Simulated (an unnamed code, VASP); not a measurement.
The cost of calculations on Pb12Se8S4

The system is an interface cell of composition Pb12Se8S4. A run at the HSE06 level (24 atoms, 4×4×1 k mesh) finished in 26 s in the unnamed code, on one NVIDIA GB200 GPU and 8 threads of an Arm Neoverse V2.

Cell: 24 atoms, edges of 4.313, 4.313 and 36.141 Å, angles of 90°. Single point with forces, populations and analysis of states, run with the unnamed code. Settings: plane waves to 420 eV with PAW; a 4×4×1 k mesh; no spin polarisation. HSE06 took 26 s on one NVIDIA GB200 GPU and 8 threads of an Arm Neoverse V2. Result: gap 0.70 eV, largest force 0.009 eV/Å.

Another structure of this composition: 24 atoms, edges of 4.313, 4.313 and 35.900 Å, angles of 90°. Single point with forces and stress, run with VASP 6.6.1. Settings: plane waves to 400 eV with PAW (Pb_d, S, Se); a 6×6×1 k mesh; no spin polarisation; PBEsol. Result: gap 0.19 eV, largest force 0.441 eV/Å.

The HSE06 run was launched with:
    dft run in.yaml --threads 8 --pin off --max-ram 118750MiB --runs-dir r --events-out ev --progress --plain --backend cuda --devices 0, --max-vram 170GiB

Each time is the wall time of a single run on a shared host, where other jobs can slow it. Other jobs may have used the GPU too. The times of the unnamed code are those of a development build of December 2026. Gaps lie between the cell's highest filled and lowest empty level on the k mesh. Results belong to these settings; their convergence is not shown here.
